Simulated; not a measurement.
# What PBE and HSE06 cost for Si52

The system is a supercell of composition Si52. A run at the HSE06 level (52 atoms, 1×1×1 shifted k mesh) finished in 6.5 s, on one NVIDIA H100 GPU and 4 threads of an AMD EPYC 7R13 (Zen 3), building on an earlier run. Every run below took under ten seconds.

Cell: 52 atoms, edges of 11.603 Å, angles of 60°, 21.24 Å³ per atom. Single points with forces, computed with an electronic-structure code. Settings: no spin polarisation. Each run used one NVIDIA H100 GPU and 4 threads of an AMD EPYC 7R13 (Zen 3).
- PBE (plane waves to 420 eV with PAW (an earlier set); 2×2×2 shifted mesh; started from an earlier run; also populations and analysis of states): 4.3 s; gap 0.08 eV, largest force 0.024 eV/Å
- r²SCAN (plane waves to 500 eV with PAW (an earlier set); 2×2×2 shifted mesh): 2.4 s; gap 0.08 eV, largest force 0.146 eV/Å
- HSE06 (plane waves to 420 eV with PAW (an earlier set); 1×1×1 shifted mesh; started from an earlier run; also populations and analysis of states): 6.5 s; largest force 0.436 eV/Å

No ratio to PBE is drawn for r²SCAN or HSE06, since the runs differ in settings. At one k point in this cell, the results of HSE06 may be off.

Times are wall-clock times, each measured once on a host shared with other jobs, which makes it rough. Other jobs may have used the GPU too. The times of the program are those of a development build of December 2026. Gaps lie between the cell's highest filled and lowest empty level on the k mesh. Results belong to these settings; their convergence is not shown here.
